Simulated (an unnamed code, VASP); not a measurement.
# What revPBE and r²SCAN cost for ThRu2

The system is a crystal of composition ThRu2. A run at the r²SCAN level (3 atoms, 9×9×9 k mesh) took 11 min in VASP, with 1 MPI rank on an AMD EPYC 7R13 (Zen 3).

Cell: 3 atoms, space group I4/mmm, edges of 4.177, 4.177 and 5.874 Å, angles of 69.2°, 69.2° and 90°, 29.53 Å³ per atom. Single points with forces and stress, computed with VASP 6.6.1. Settings: no spin polarisation.

| Method | Basis | k mesh | Gap (eV) | Pressure (GPa) | Wall time | Hardware | Notes |
| --- | --- | --- | --- | --- | --- | --- | --- |
| revPBE | PAW (Ru_pv, Th), 500 eV | 5×5×5 | none | −19.8 | 38 s | 1 MPI rank, AMD EPYC (Zen 5) | also fields on a grid |
| r²SCAN | PAW (Ru_pv, Th), 520 eV | 9×9×9 | none | −22.7 | 11 min | 1 MPI rank, AMD EPYC 7R13 (Zen 3) | also populations |

No cost ratio is given, since the runs differ in hardware and settings. The time of r²SCAN includes a first step with PBE, which took 2.9 min.

Starting cell: 3 atoms, space group I4/mmm, edges of 4.203, 4.203 and 5.910 Å, angles of 69.2°, 69.2° and 90°, 30.07 Å³ per atom. Relaxation of cell and atoms, run with the unnamed code. Further output: DOS, Bader charges, populations and fields on a grid. Settings: plane waves to 500 eV with PAW; a 9×9×9 k mesh; no spin polarisation; started from an earlier run. Result: relaxed volume 20.69 Å³/atom, no gap.

Each step of the r²SCAN (VASP) run was launched with `mpirun -np 1 vasp_std > vasp.out`.

Times are wall-clock times, each measured once on a shared host, where other jobs can slow it. Results belong to these settings; their convergence is not shown here.
